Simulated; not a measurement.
# SiNO2 at 2 levels of theory: results, times and hardware

SiNO2 (SMILES [N-]=[O+][Si]=O) has 4 atoms, and is taken here as neutral and with spin multiplicity 2. A run at the r²SCAN-D4/def2-SVP level (60 basis functions) needed 5.1 s, on 1 thread of an AMD EPYC (Zen 3).

Neighbour distances: Si–O 1.50 to 1.64 Å, N–O 1.22 Å. Single points, computed with an electronic-structure code. Settings: unrestricted. Each one ran with 1 thread of an AMD EPYC (Zen 3).
- r²SCAN-D4 (def2-SVP, 60 functions; no search from other starts): 5.1 s; energy −494.17563 hartree
- HF (STO-3G, 24 functions): 2.5 s; energy −486.90613 hartree

No ratio is drawn from the two times, since the runs differ in settings. ⟨S²⟩ of the unrestricted determinant reaches 1.75, against 0.75 for a pure spin state.

The r²SCAN-D4/def2-SVP run was launched with `dft run input.yaml --threads 1 --pin off --max-ram 2610MiB --events-out events.jsonl --progress --plain --runs-dir runs`.

Times are wall-clock times, each measured once on a host shared with other jobs, which makes it rough. The times of the program are those of a development build of December 2026. Unless noted, its times include a search for a lower state from other starts. Results belong to these settings; their convergence is not shown here.
